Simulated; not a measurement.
C4H10SSe: results and run times by method

C4H10SSe (SMILES CC(S)CC[SeH]) has 16 atoms, and is taken here as neutral and with spin multiplicity 1. A run at the CCSD(T)/def2-SVP level (156 basis functions) needed 42 s, on 4 threads of an Arm Neoverse V2. Every run below took under a minute.

Neighbour distances include: C–Se 1.98 Å, C–S 1.85 Å, C–C 1.53 Å, Se–H 1.49 Å. Single points, run with an electronic-structure code. Hardware for each run: 4 threads of an Arm Neoverse V2.

Method   Basis                       Energy (hartree)  Correlation energy (hartree)  Wall time  Notes
MP2      def2-TZVPP (354 functions)  −2955.89348       −1.16276                      9.9 s      18 frozen orbitals
CCSD(T)  def2-SVP (156 functions)    −2955.18166       −1.05570                      42 s       18 frozen orbitals

No cost ratio is given, since the runs differ in settings.

Another geometry was used too. Neighbour distances include: C–Se 1.97 Å, C–S 1.84 Å, C–C 1.52 to 1.53 Å, Se–H 1.45 Å. Single point, run with an electronic-structure code. Settings: def2-SVP (156 functions); no search from other starts. r²SCAN-D4 took 2.0 s on 4 threads of an Arm Neoverse V2. Result: energy −2957.52550 hartree.

The CCSD(T)/def2-SVP run was launched with:
    dft run input.yaml --threads 4 --pin off --max-ram 7830MiB --events-out events.jsonl --progress --plain --runs-dir runs

Times are wall-clock times, each measured once on a shared host, where other jobs can slow it. The program was a development build of December 2026, and later builds may differ in speed. Unless noted, its times include a search for a lower state from other starts. Results belong to these settings; their convergence is not shown here.
